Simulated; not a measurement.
What HF and r²SCAN cost for AgSiH3O2

AgSiH3O2 has 7 atoms, and is taken here as neutral and with spin multiplicity 1. A run at the r²SCAN-D4/def2-SVP level (92 basis functions) took 1.9 s, on 2 threads of an Arm Neoverse V1. Every run below took under ten seconds.

Neighbour distances include: Ag–Si 2.50 Å, Ag–O 2.33 Å, Si–O 1.51 Å, Ag–H 1.55 Å. Single points, computed with an electronic-structure code. Each run used 2 threads of an Arm Neoverse V1.

Method     Basis                    Energy (hartree)  Wall time  Notes
r²SCAN-D4  def2-SVP (92 functions)  −588.44225        1.9 s      no search from other starts; core potential
HF         STO-3G (49 functions)    −5581.48318       0.62 s

No cost ratio is given, since the runs differ in settings.

The r²SCAN-D4/def2-SVP run was launched with:
    dft run input.yaml --threads 2 --pin off --max-ram 4350MiB --events-out events.jsonl --progress --plain --runs-dir runs

Times are wall-clock times, each measured once on a host shared with other jobs, which makes it rough. The program was a development build of December 2026, and later builds may differ in speed. Unless noted, its times include a search for a lower state from other starts. The results hold for the settings shown, and need not be converged.
